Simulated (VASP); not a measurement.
# Timings for Mg7Cd9O16: PBEsol and HSE06

The system is a periodic cell of composition Mg7Cd9O16. A run at the HSE06 level (64 atoms, 1×1×1 k mesh) finished in 11 min in VASP, on one NVIDIA H100 GPU and 1 MPI rank on an AMD EPYC 7R13 (Zen 3).

Cell: 64 atoms, space group P1, edges of 9.033 Å, angles of 90°, 11.52 Å³ per atom. Single points with forces and stress, run with VASP 6.6.1. Settings: plane waves to 520 eV with PAW (Cd, Mg, O); no spin polarisation.

| Method | k mesh | Gap (eV) | Pressure (GPa) | Largest force (eV/Å) | Wall time | Hardware | Notes |
| --- | --- | --- | --- | --- | --- | --- | --- |
| PBEsol | 1×1×1 shifted | 3.05 | 1.0 | 0.105 | 8.2 min | 1 MPI rank, Intel Xeon Platinum 8259CL (Cascade Lake) | also fields on a grid |
| HSE06 | 1×1×1 | 1.75 | 1.1 | 0.195 | 11 min | 1 × NVIDIA H100 + 1 MPI rank, AMD EPYC 7R13 (Zen 3) | PRECFOCK = Fast |

No ratio is drawn from the two times, since the runs differ in hardware and settings. The time of HSE06 includes a first step with PBE, which took 1.8 min.

Each step of the HSE06 run was launched with `mpirun -np 1 vasp_gam > vasp.out`.

Each time is the wall time of a single run on a shared host, where other jobs can slow it. Other jobs may have used the GPU too. Gaps are read on the k mesh, which can miss the band edges. Results belong to these settings; their convergence is not shown here.
